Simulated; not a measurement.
# How long does r²SCAN take for CH3AlFO2?

CH3AlFO2 (SMILES O[CH][O][AlH][F]) has 8 atoms, and is taken here as neutral and with spin multiplicity 2. A run at the r²SCAN-D4/def2-SVP level (89 basis functions) took 1.7 s, on 2 threads of an Intel Xeon 6975P-C (Granite Rapids). Every run below took under ten seconds.

Neighbour distances include: Al–F 1.65 Å, Al–O 1.66 Å, C–O 1.33 to 1.37 Å, Al–H 1.49 Å. Single points, run with an electronic-structure code. Settings: unrestricted. Hardware for each run: 2 threads of an Intel Xeon 6975P-C (Granite Rapids).

| Method | Basis | Energy (hartree) | Wall time | Notes |
| --- | --- | --- | --- | --- |
| r²SCAN-D4 | def2-SVP (89 functions) | −532.21748 | 1.7 s | no search from other starts |
| HF | STO-3G (32 functions) | −523.90123 | 0.18 s |  |

No ratio is drawn from the two times, since the runs differ in settings.

The r²SCAN-D4/def2-SVP run was launched with `dft run input.yaml --threads 2 --pin off --max-ram 4350MiB --events-out events.jsonl --progress --plain --runs-dir runs`.

Times are wall-clock times, each measured once on a shared host, where other jobs can slow it. The times of the program are those of a development build of December 2026. Unless noted, its times include a search for a lower state from other starts. Results belong to these settings; their convergence is not shown here.
